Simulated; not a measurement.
# CH5B3: results and run times by method

CH5B3 has 9 atoms, and is taken here with a charge of +1 and with spin multiplicity 2. A run at the r²SCAN-D4/def2-SVP level (81 basis functions) needed 6.9 s, on 1 thread of an Arm Neoverse N1. Every run below took under ten seconds.

Neighbour distances: B–C 1.42 Å, B–B 1.59 to 1.64 Å, C–H 1.08 Å, B–H 1.16 to 1.30 Å. Single points, run with an electronic-structure code. Settings: unrestricted. Hardware for each run: 1 thread of an Arm Neoverse N1.

| Method | Basis | Energy (hartree) | Wall time | Notes |
| --- | --- | --- | --- | --- |
| r²SCAN-D4 | def2-SVP (81 functions) | −115.07418 | 6.9 s | no search from other starts |
| HF | STO-3G (25 functions) | −113.02281 | 0.56 s |  |

No cost ratio is given, since the runs differ in settings. ⟨S²⟩ of the unrestricted determinant reaches 1.21, against 0.75 for a pure spin state.

The r²SCAN-D4/def2-SVP run was launched with `dft run input.yaml --threads 1 --pin off --max-ram 2610MiB --events-out events.jsonl --progress --plain --runs-dir runs`.

Times are wall-clock times, each measured once on a shared host, where other jobs can slow it. The program was a development build of December 2026, and later builds may differ in speed. Unless noted, its times include a search for a lower state from other starts. Results belong to these settings; their convergence is not shown here.
